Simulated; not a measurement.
# Ga36C3N36H6O: results and run times by method

The system is a slab of composition Ga36C3N36H6O. A run at the HSE06-D3(BJ) level (82 atoms, 1×1×1 k mesh) took 7.9 min, on 8 threads of an AMD EPYC (Zen 3).

Cell: 82 atoms, edges of 9.567, 10.370 and 21.944 Å, angles of 90°. Single points, computed with an electronic-structure code. Settings: a 1×1×1 k mesh; no spin polarisation.

| Method | Basis | Gap (eV) | Largest force (eV/Å) | Wall time | Hardware | Notes |
| --- | --- | --- | --- | --- | --- | --- |
| PBE | PAW, 420 eV | 0.71 | 2.416 | 2.1 s | 1 × NVIDIA H100 + 4 threads, AMD EPYC 7R13 (Zen 3) | also forces |
| RPBE | PAW, 420 eV | 0.74 | 2.285 | 2.0 s | 1 × NVIDIA H100 + 4 threads, AMD EPYC 7R13 (Zen 3) | also forces |
| r²SCAN | PAW, 500 eV | 0.98 | 2.842 | 3.5 s | 1 × NVIDIA H100 + 4 threads, AMD EPYC 7R13 (Zen 3) | also forces |
| HSE06-D3(BJ) | PAW, 420 eV | 1.77 | – | 7.9 min | 8 threads, AMD EPYC (Zen 3) |  |
| HSE06-D3(BJ) | PAW, 420 eV | 1.77 | – | 13 s | 1 × NVIDIA H100 + 4 threads, AMD EPYC 7R13 (Zen 3) |  |

No ratio to PBE is drawn for r²SCAN, HSE06-D3(BJ) (CPU) or HSE06-D3(BJ) (GPU), since the runs differ in hardware or settings. The gap is 1.06 eV wider with HSE06-D3(BJ) (CPU) than with PBE. The forces show that the atoms are well away from equilibrium.

The HSE06-D3(BJ) (CPU) run was launched with `dft run input.yaml --threads 8 --pin off --max-ram 15360MiB --backend cpu --events-out ev --progress --plain --runs-dir out`.

Times are wall-clock times, each measured once on a shared host, where other jobs can slow it. Other jobs may have used the GPU too. The times of the program are those of a development build of December 2026. Gaps lie between the cell's highest filled and lowest empty level on the k mesh. Results belong to these settings; their convergence is not shown here.
